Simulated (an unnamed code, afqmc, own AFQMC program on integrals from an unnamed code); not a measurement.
# AlCl at 13 levels of theory: results, times and hardware

AlCl has 2 atoms, and is taken here with a charge of −1 and with spin multiplicity 4, which need not be its ground state. A run at the CCSD(T)/def2-QZVPPD level (155 basis functions) needed 38 s in the unnamed code, on 1 thread of an Arm Neoverse V1.

Neighbour distances: Al–Cl 2.30 Å. Single points, computed with the unnamed code. Settings: unrestricted.

| Method | Basis | Energy (hartree) | Correlation energy (hartree) | Wall time | Hardware | Notes |
| --- | --- | --- | --- | --- | --- | --- |
| BLYP | aug-cc-pVDZ (54 functions) | −702.60481 | – | 7.0 s | 1 thread, Arm Neoverse V1 |  |
| PBE | aug-cc-pVDZ (54 functions) | −702.29124 | – | 4.3 s | 1 thread, Arm Neoverse V1 |  |
| r²SCAN | aug-cc-pVDZ (54 functions) | −702.56528 | – | 12 s | 1 thread, Arm Neoverse V1 |  |
| HF | aug-cc-pVDZ (54 functions) | −701.43367 | – | 2.3 s | 1 thread, Arm Neoverse V1 |  |
| B3LYP | aug-cc-pVDZ (54 functions) | −702.64402 | – | 6.5 s | 1 thread, Arm Neoverse V1 |  |
| PBE0 | aug-cc-pVDZ (54 functions) | −702.35339 | – | 3.7 s | 1 thread, Arm Neoverse V1 |  |
| ωB97M-V | aug-cc-pVDZ (54 functions) | −702.56430 | – | 8.0 s | 1 thread, Arm Neoverse V1 |  |
| B2PLYP | aug-cc-pVDZ (54 functions) | −702.34838 | – | 2.9 s | 1 thread, Arm Neoverse V1 | 10 frozen orbitals |
| MP2 | aug-cc-pVDZ (54 functions) | −701.61063 | −0.17696 | 1.3 s | 1 thread, Arm Neoverse V1 | 10 frozen orbitals; also forces |
| RPA@PBE | aug-cc-pVDZ (54 functions) | −701.73222 | −0.31818 | 8.5 s | 1 thread, Arm Neoverse V1 | 10 frozen orbitals |
| CCSD(T) | aug-cc-pVDZ (54 functions) | −701.63428 | −0.20061 | 4.9 s | 1 thread, Arm Neoverse V1 | 10 frozen orbitals |
| CCSD(T) | aug-cc-pVTZ (100 functions) | −701.71660 | −0.26272 | 20 s | 1 × NVIDIA H100 + 2 threads, AMD EPYC 7R13 (Zen 3) | 10 frozen orbitals; also forces |
| CCSD(T) | def2-QZVPPD (155 functions) | −701.74182 | −0.28230 | 38 s | 1 thread, Arm Neoverse V1 | 10 frozen orbitals |
| CCSDT(Q) | aug-cc-pVDZ (54 functions) | −701.63543 | −0.20176 | 46 s | 1 thread, Arm Neoverse V1 | 10 frozen orbitals |

No ratio to PBE/aug-cc-pVDZ is drawn for the higher levels, because of different hardware or settings or searches for a lower state. The highest filled level lies above zero in at least one run, where the extra charge is then held only by the finite basis. CCSDT(Q)/aug-cc-pVDZ lies 1.15 millihartree below CCSD(T)/aug-cc-pVDZ.

The geometry is the same as above. Single point, computed with afqmc (an in-house AFQMC program). Settings: aug-cc-pVDZ (54 functions); unrestricted; 11 correlated electrons; integrals made beforehand. AFQMC/HF (phaseless, with the HF trial state; statistical error 1.74 millihartree) result: energy −701.63512 hartree.

The CCSD(T)/def2-QZVPPD run was launched with `dft run in.yaml --threads 1 --pin off --events-out ev --progress --plain --max-ram 1843MiB`.

Each time is the wall time of a single run on a shared host, where other jobs can slow it. Other jobs may have used the GPU too. The unnamed code was a development build of December 2026, and later builds may differ in speed. Unless noted, its times include a search for a lower state from other starts. The results hold for the settings shown, and need not be converged.
